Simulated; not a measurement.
# The cost of calculations on C3H8BNSi

C3H8BNSi (SMILES BC1=NC([SiH3])C1) has 14 atoms, and is taken here as neutral and with spin multiplicity 1. A run at the CCSD(T)/def2-TZVPP level (309 basis functions) took 21 min, on 4 threads of an Arm Neoverse V1.

Neighbour distances include: Si–C 1.89 Å, C–N 1.30 to 1.47 Å, C–C 1.51 to 1.55 Å, B–C 1.54 Å. Single points, run with an electronic-structure code. Each run used 4 threads of an Arm Neoverse V1.

| Method | Basis | Energy (hartree) | Correlation energy (hartree) | HOMO–LUMO gap (eV) | Dipole (D) | Wall time | Notes |
| --- | --- | --- | --- | --- | --- | --- | --- |
| PBE-D4 | def2-TZVPP (309 functions) | −487.80633 | – | 2.65 | 2.32 | 4.1 s | also forces |
| r²SCAN-D4 | def2-TZVPP (309 functions) | −488.06945 | – | 3.14 | 2.30 | 8.0 s | also forces |
| PBE0-D4 | def2-TZVPP (309 functions) | −487.85826 | – | 5.09 | – | 4.8 s |  |
| ωB97M-V | def2-TZVPP (309 functions) | −488.10315 | – | 9.50 | 2.18 | 18 s | also forces |
| ωB97X-V | def2-TZVPP (309 functions) | −488.11949 | – | 9.73 | – | 12 s |  |
| B2PLYP | def2-TZVPP (309 functions) | −487.91693 | – | – | – | 10 s | 10 frozen orbitals |
| MP2 | def2-QZVPP (595 functions) | −487.31304 | −0.96975 | – | – | 65 s | 10 frozen orbitals |
| CCSD(T) | def2-TZVPP (309 functions) | −487.33400 | −1.00851 | – | – | 21 min | 10 frozen orbitals |

With matching settings and hardware, r²SCAN-D4/def2-TZVPP took about 2.0 times as long as PBE-D4/def2-TZVPP, and ωB97M-V/def2-TZVPP about 4.4 times. No ratio to PBE-D4/def2-TZVPP is drawn for the other higher levels, since the runs differ in settings.

The CCSD(T)/def2-TZVPP run was launched with `dft run in.yaml --threads 4 --pin off --events-out ev --progress --plain --max-ram 10444MiB`.

Each time is the wall time of a single run on a host shared with other jobs, which makes it rough. The times of the program are those of a development build of December 2026. Unless noted, its times include a search for a lower state from other starts. Results belong to these settings; their convergence is not shown here.
